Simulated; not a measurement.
# As3Te2: results and run times by method

As3Te2 has 5 atoms, and is taken here with a charge of −1 and with spin multiplicity 1. A run at the PBE0-D4/def2-TZVPD level (280 basis functions) took 20 s, on 4 threads of an Arm Neoverse V1.

Neighbour distances: As–Te 2.57 to 2.69 Å, As–As 2.49 to 2.50 Å. Single points, computed with an electronic-structure code. Settings: def2-TZVPD (280 functions); no search from other starts; core potential. Hardware for each run: 4 threads of an Arm Neoverse V1.
- PBE-D4 (started from an earlier run): 7.5 s; energy −7242.89600 hartree, HOMO–LUMO gap 0.78 eV
- r²SCAN-D4 (started from an earlier run): 17 s; energy −7244.07127 hartree, HOMO–LUMO gap 0.99 eV
- PBE0-D4: 20 s; energy −7243.10451 hartree, HOMO–LUMO gap 2.12 eV

No ratio to PBE-D4 is drawn for r²SCAN-D4 or PBE0-D4, because of different settings or a start from an earlier run. The highest filled level lies above zero in at least one run, where the extra charge is then held only by the finite basis.

The PBE0-D4 run was launched with `dft run in.yaml --threads 4 --pin off --events-out ev --progress --plain --max-ram 4787MiB`.

Times are wall-clock times, each measured once on a host shared with other jobs, which makes it rough. The program was a development build of December 2026, and later builds may differ in speed. The results hold for the settings shown, and need not be converged.
